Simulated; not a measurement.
# The cost of calculations on C96H15

The system is a slab of composition C96H15. A run at the HSE06 level (111 atoms, 1×2×1 k mesh) needed 2.5 min, on one NVIDIA H100 GPU and 4 threads of an AMD EPYC 7R13 (Zen 3). Every run below took under five minutes.

Cell: 111 atoms, edges of 10.052, 5.026 and 25.273 Å, angles of 90°. Single point with forces, populations, fields on a grid and analysis of states, computed with an electronic-structure code. Settings: plane waves to 420 eV with PAW; a 1×2×1 k mesh; spin-polarised. HSE06 took 2.5 min on one NVIDIA H100 GPU and 4 threads of an AMD EPYC 7R13 (Zen 3). Result: gap 3.02 eV, largest force 0.366 eV/Å, net moment 1.00 μB.

Starting cell: 111 atoms, edges of 10.052, 5.026 and 25.273 Å, angles of 90°. Its atoms' positions may differ from those above. Relaxation of the atoms, run with an electronic-structure code. Further output: populations and fields on a grid. Settings: plane waves to 420 eV with PAW; a 2×3×1 k mesh; spin-polarised. PBEsol took 39 s on one NVIDIA H100 GPU and 4 threads of an AMD EPYC 7R13 (Zen 3). Result: gap 1.50 eV, net moment 1.00 μB.

The HSE06 run was launched with `dft run in.yaml --threads 4 --pin off --max-ram 42750MiB --runs-dir r --events-out ev --progress --plain --backend cuda --devices 0, --max-vram 37GiB`.

Times are wall-clock times, each measured once on a host shared with other jobs, which makes it rough. Other jobs may have used the GPU too. The program was a development build of December 2026, and later builds may differ in speed. With spin, its times can include a search for a lower state. Gaps lie between the cell's highest filled and lowest empty level on the k mesh. Results belong to these settings; their convergence is not shown here.
